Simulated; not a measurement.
# What PBE and CCSD(T) cost for Sn3Se2

Sn3Se2 has 5 atoms, and is taken here as neutral and with spin multiplicity 1. A run at the CCSD(T)/def2-SVP level (142 basis functions) took 41 s, on 4 threads of an Arm Neoverse V2, building on an earlier run. Every run below took under a minute.

Neighbour distances: Sn–Sn 3.00 Å, Sn–Se 2.68 to 2.86 Å. Single points, run with an electronic-structure code. Settings: no search from other starts; core potential; started from an earlier run. Each one ran with 4 threads of an Arm Neoverse V2.

| Method | Basis | Energy (hartree) | Correlation energy (hartree) | HOMO–LUMO gap (eV) | Dipole (D) | Wall time | Notes |
| --- | --- | --- | --- | --- | --- | --- | --- |
| PBE-D4 | def2-TZVP (246 functions) | −5445.55541 | – | 1.99 | 0.61 | 4.5 s | also forces |
| r²SCAN-D4 | def2-TZVP (246 functions) | −5446.47581 | – | 2.17 | – | 9.0 s |  |
| HSE06-D4 | def2-TZVP (246 functions) | −5445.71964 | – | 2.52 | – | 9.5 s |  |
| PBE0-D4 | def2-TZVP (246 functions) | −5445.71611 | – | 3.22 | – | 11 s |  |
| r²SCANh-D4 | def2-TZVP (246 functions) | −5446.43261 | – | 2.64 | – | 13 s |  |
| PBE-QIDH | def2-TZVP (246 functions) | −5444.47292 | – | – | – | 14 s | 30 frozen orbitals |
| MP2 | def2-TZVP (246 functions) | −5441.43223 | −1.49076 | – | – | 11 s | 30 frozen orbitals |
| CCSD(T) | def2-SVP (142 functions) | −5440.13169 | −0.80563 | – | – | 41 s | 30 frozen orbitals |

No ratio to PBE-D4/def2-TZVP is drawn for the higher levels, since the runs differ in settings.

The CCSD(T)/def2-SVP run was launched with `dft run in.yaml --threads 4 --pin off --events-out ev --progress --plain --max-ram 4787MiB`.

Each time is the wall time of a single run on a shared host, where other jobs can slow it. The times of the program are those of a development build of December 2026. Results belong to these settings; their convergence is not shown here.
